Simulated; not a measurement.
# How long does r²SCAN take for CaY2Te4?

The system is a crystal of composition CaY2Te4. A relaxation of cell and atoms at the r²SCAN+rVV10 level (7 atoms, 4×4×4 k mesh) finished in 85 s, on 4 threads of an Arm Neoverse V1.

Starting cell: 7 atoms, space group I-4, edges of 6.776 Å, angles of 112.1°, 112.1° and 104.3°, 34.01 Å³ per atom. Relaxation of cell and atoms, computed with an electronic-structure code. Further output: fields on a grid. Settings: plane waves to 500 eV with PAW; a 4×4×4 k mesh; no spin polarisation. r²SCAN+rVV10 took 85 s on 4 threads of an Arm Neoverse V1. Result: relaxed volume 35.97 Å³/atom, gap 1.73 eV.

Starting cell: 7 atoms, space group P1, edges of 6.709, 6.854 and 6.801 Å, angles of 112.9°, 111.2° and 104.8°, 34.00 Å³ per atom. Relaxation of cell and atoms, computed with an electronic-structure code. Further output: fields on a grid. Settings: plane waves to 420 eV with PAW; a 4×4×4 k mesh; no spin polarisation. PBEsol took 2.9 min on 4 threads of an Arm Neoverse V1. Result: relaxed volume 32.72 Å³/atom, gap 0.15 eV.

The r²SCAN+rVV10 run was launched with `dft run input.yaml --threads 4 --pin off --max-ram 4608MiB --backend cpu --events-out ev --progress --plain --runs-dir out`.

Times are wall-clock times, each measured once on a host shared with other jobs, which makes it rough. The times of the program are those of a development build of December 2026. Gaps are read on the k mesh, which can miss the band edges. The results hold for the settings shown, and need not be converged.
